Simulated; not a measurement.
# Timings for CH6GeO2: BLYP, CCSD(T) and more

CH6GeO2 (SMILES O[CH2][GeH2][OH]) has 10 atoms, and is taken here as neutral and with spin multiplicity 1. A run at the CCSD(T)/def2-TZVPP level (225 basis functions) finished in 99 s, on 4 threads of an AMD EPYC 7B13 (Zen 3). Every run below took under five minutes.

Neighbour distances include: Ge–O 1.79 Å, Ge–C 1.97 Å, C–O 1.42 Å, Ge–H 1.53 to 1.54 Å. Single points, run with an electronic-structure code. Each one ran with 4 threads of an AMD EPYC 7B13 (Zen 3).

| Method | Basis | Energy (hartree) | Correlation energy (hartree) | HOMO–LUMO gap (eV) | Dipole (D) | Wall time | Notes |
| --- | --- | --- | --- | --- | --- | --- | --- |
| BLYP-D4 | def2-TZVPP (225 functions) | −2269.27072 | – | 5.68 | – | 1.5 s |  |
| revPBE-D4 | def2-TZVPP (225 functions) | −2269.04882 | – | 5.80 | – | 1.4 s |  |
| B97M-V | def2-TZVPP (225 functions) | −2268.81928 | – | 6.43 | – | 5.5 s |  |
| r²SCAN-D4 | def2-TZVPP (225 functions) | −2269.14678 | – | 6.53 | 2.13 | 2.9 s | also forces |
| BHLYP-D4 | def2-TZVPP (225 functions) | −2269.13957 | – | 10.25 | – | 2.2 s |  |
| HSE06-D4 | def2-TZVPP (225 functions) | −2268.77715 | – | 7.34 | – | 2.2 s |  |
| PBE0-D4 | def2-TZVPP (225 functions) | −2268.78634 | – | 8.11 | – | 2.1 s |  |
| B2PLYP | def2-TZVPP (225 functions) | −2268.75059 | – | – | – | 3.6 s | 12 frozen orbitals |
| MP2 | def2-QZVPP (440 functions) | −2267.82841 | −1.23386 | – | – | 15 s | 12 frozen orbitals |
| RPA@PBE | def2-TZVPP (225 functions) | −2267.92599 | −1.44553 | – | – | 3.3 s | 12 frozen orbitals |
| CCSD(T) | def2-TZVPP (225 functions) | −2267.51814 | −0.97518 | – | – | 99 s | 12 frozen orbitals |

At the same numerical settings on the same kind of machine, B2PLYP/def2-TZVPP took about 2.4 times as long as BLYP-D4/def2-TZVPP, RPA@PBE/def2-TZVPP about 2.2 times and CCSD(T)/def2-TZVPP about 66 times. No ratio to BLYP-D4/def2-TZVPP is drawn for r²SCAN-D4/def2-TZVPP or MP2/def2-QZVPP, since the runs differ in settings.

The CCSD(T)/def2-TZVPP run was launched with `dft run in.yaml --threads 4 --pin off --events-out ev --progress --plain --max-ram 10444MiB`.

Times are wall-clock times, each measured once on a host shared with other jobs, which makes it rough. The program was a development build of December 2026, and later builds may differ in speed. Unless noted, its times include a search for a lower state from other starts. Results belong to these settings; their convergence is not shown here.
